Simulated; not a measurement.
# GaHBrCl at 12 levels of theory: results, times and hardware

GaHBrCl has 4 atoms, and is taken here as neutral and with spin multiplicity 1. A run at the CCSD(T)/def2-TZVPP level (152 basis functions) took 36 s, on 2 threads of an Intel Xeon Platinum 8375C (Ice Lake). Every run below took under a minute.

Neighbour distances: Ga–Cl 2.27 Å, Br–H 1.44 Å. No bond of normal length joins GaCl and HBr, which come within 2.32 Å. Single points, computed with an electronic-structure code. Hardware for each run: 2 threads of an Intel Xeon Platinum 8375C (Ice Lake).

| Method | Basis | Energy (hartree) | Correlation energy (hartree) | HOMO–LUMO gap (eV) | Wall time | Notes |
| --- | --- | --- | --- | --- | --- | --- |
| LDA | def2-TZVPP (152 functions) | −4951.81576 | – | – | 1.1 s |  |
| PBE-D4 | def2-TZVPP (152 functions) | −4959.03603 | – | – | 1.4 s |  |
| B97M-V | def2-TZVPP (152 functions) | −4958.94291 | – | – | 6.5 s |  |
| r²SCAN-D4 | def2-TZVPP (152 functions) | −4959.83690 | – | – | 3.4 s |  |
| HF | STO-3G (46 functions) | −4900.70346 | – | – | 1.9 s |  |
| B3LYP-D4 | def2-TZVPP (152 functions) | −4960.00284 | – | – | 2.3 s |  |
| PBE0-D4 | def2-TZVPP (152 functions) | −4959.19593 | – | 5.76 | 2.8 s |  |
| ωB97M-V | def2-TZVPP (152 functions) | −4959.62547 | – | – | 8.5 s |  |
| PBE-QIDH | def2-TZVPP (152 functions) | −4958.45631 | – | – | 6.0 s | 23 frozen orbitals |
| MP2 | def2-QZVPP (278 functions) | −4957.20469 | −1.27079 | – | 17 s | 23 frozen orbitals |
| RPA@PBE | def2-TZVPP (152 functions) | −4956.83579 | −1.05762 | – | 4.4 s | 23 frozen orbitals |
| CCSD(T) | def2-TZVPP (152 functions) | −4956.56415 | −0.73230 | – | 36 s | 23 frozen orbitals |

At the same numerical settings on the same kind of machine, PBE-QIDH/def2-TZVPP took about 4.3 times as long as PBE-D4/def2-TZVPP, RPA@PBE/def2-TZVPP about 3.2 times and CCSD(T)/def2-TZVPP about 25 times. No ratio to PBE-D4/def2-TZVPP is drawn for MP2/def2-QZVPP, since the runs differ in settings.

The CCSD(T)/def2-TZVPP run was launched with `dft run in.yaml --threads 2 --pin off --events-out ev --progress --plain --max-ram 4352MiB`.

Each time is the wall time of a single run on a shared host, where other jobs can slow it. The times of the program are those of a development build of December 2026. Unless noted, its times include a search for a lower state from other starts. Results belong to these settings; their convergence is not shown here.
